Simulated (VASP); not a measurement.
The cost of calculations on UGeO4

The system is a crystal of composition UGeO4. A run at the r²SCAN level (12 atoms, 9×9×9 k mesh) needed 2.5 h in VASP, with 4 MPI ranks on an AMD EPYC 7R13 (Zen 3).

Cell: 12 atoms, space group I4_1/a, edges of 6.666 Å, angles of 135.2°, 135.2° and 65.3°, 12.09 Å³ per atom. Single points with forces and stress, computed with VASP 6.6.1. Settings: plane waves to 800 eV with PAW (Ge_d, O, U); a 9×9×9 k mesh; no spin polarisation.

Method  Gap (eV)  Pressure (GPa)  Largest force (eV/Å)  Wall time  Hardware                                                  Notes
PBE     none      2.0             0.046                 17 min     4 MPI ranks, Intel Xeon Platinum 8488C (Sapphire Rapids)  also fields on a grid
r²SCAN  none      −2.6            0.557                 2.5 h      4 MPI ranks, AMD EPYC 7R13 (Zen 3)                        also field gradients

No ratio is drawn from the two times, since the runs differ in hardware and settings. The time of r²SCAN includes a first step with PBE, which took 27 min. A busy host probably lengthened the runs of PBE and r²SCAN.

Each step of the r²SCAN run was launched with:
    mpirun -np 4 vasp_std > vasp.out

Times are wall-clock times, each measured once on a shared host, where other jobs can slow it. The results hold for the settings shown, and need not be converged.
